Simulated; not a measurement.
# CHInOSi: results and run times by method

CHInOSi (SMILES O=[Si]=[CH][In]) has 5 atoms, and is taken here as neutral and with spin multiplicity 1. A run at the CCSD(T)/def2-TZVP level (155 basis functions) took 35 s, on 1 thread of an Intel Xeon 6975P-C (Granite Rapids).

Neighbour distances: In–C 2.24 Å, Si–O 1.53 Å, Si–C 1.69 Å, C–H 1.10 Å. Single points, run with an electronic-structure code. Settings: core potential. Each one ran with 1 thread of an Intel Xeon 6975P-C (Granite Rapids).

| Method | Basis | Energy (hartree) | Correlation energy (hartree) | HOMO–LUMO gap (eV) | Dipole (D) | Wall time | Notes |
| --- | --- | --- | --- | --- | --- | --- | --- |
| PBE0 | def2-TZVPD (185 functions) | −593.33069 | – | 4.42 | 4.35 | 6.6 s | also forces |
| CCSD(T) | def2-TZVP (155 functions) | −592.26966 | −0.80883 | – | – | 35 s | 11 frozen orbitals |

No cost ratio is given, since the runs differ in settings.

Another geometry was used too. Neighbour distances: In–C 2.29 Å, Si–O 1.51 Å, Si–C 1.75 Å, C–H 1.09 Å. Single point, computed with an electronic-structure code. Settings: def2-SVP (77 functions); no search from other starts; core potential. r²SCAN-D4 took 1.2 s on 1 thread of an Intel Xeon 6975P-C (Granite Rapids). Result: energy −593.31288 hartree, HOMO–LUMO gap 2.93 eV.

The CCSD(T)/def2-TZVP run was launched with `dft run input.yaml --threads 1 --pin off --max-ram 2610MiB --events-out events.jsonl --progress --plain --runs-dir runs`.

Times are wall-clock times, each measured once on a shared host, where other jobs can slow it. The times of the program are those of a development build of December 2026. Unless noted, its times include a search for a lower state from other starts. The results hold for the settings shown, and need not be converged.
